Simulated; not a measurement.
How long does r²SCAN take for GaBH2OF?

GaBH2OF (SMILES [BH+][O][GaH][F]) has 6 atoms, and is taken here with a charge of +1 and with spin multiplicity 1. A run at the r²SCAN-D4/def2-SVP level (84 basis functions) needed 3.3 s, on 1 thread of an Intel Xeon Platinum 8259CL (Cascade Lake). Every run below took under ten seconds.

Neighbour distances include: Ga–F 1.72 Å, Ga–O 2.04 Å, B–O 1.20 Å, Ga–H 1.51 Å. Single points, run with an electronic-structure code. Hardware for each run: 1 thread of an Intel Xeon Platinum 8259CL (Cascade Lake).

Method     Basis                    Energy (hartree)  HOMO–LUMO gap (eV)  Wall time  Notes
r²SCAN-D4  def2-SVP (84 functions)  −2125.27228       7.20                3.3 s      no search from other starts
HF         STO-3G (35 functions)    −2098.20712       –                   0.69 s

No cost ratio is given, since the runs differ in settings.

The r²SCAN-D4/def2-SVP run was launched with:
    dft run input.yaml --threads 1 --pin off --max-ram 2610MiB --events-out events.jsonl --progress --plain --runs-dir runs

Times are wall-clock times, each measured once on a host shared with other jobs, which makes it rough. The times of the program are those of a development build of December 2026. Unless noted, its times include a search for a lower state from other starts. Results belong to these settings; their convergence is not shown here.
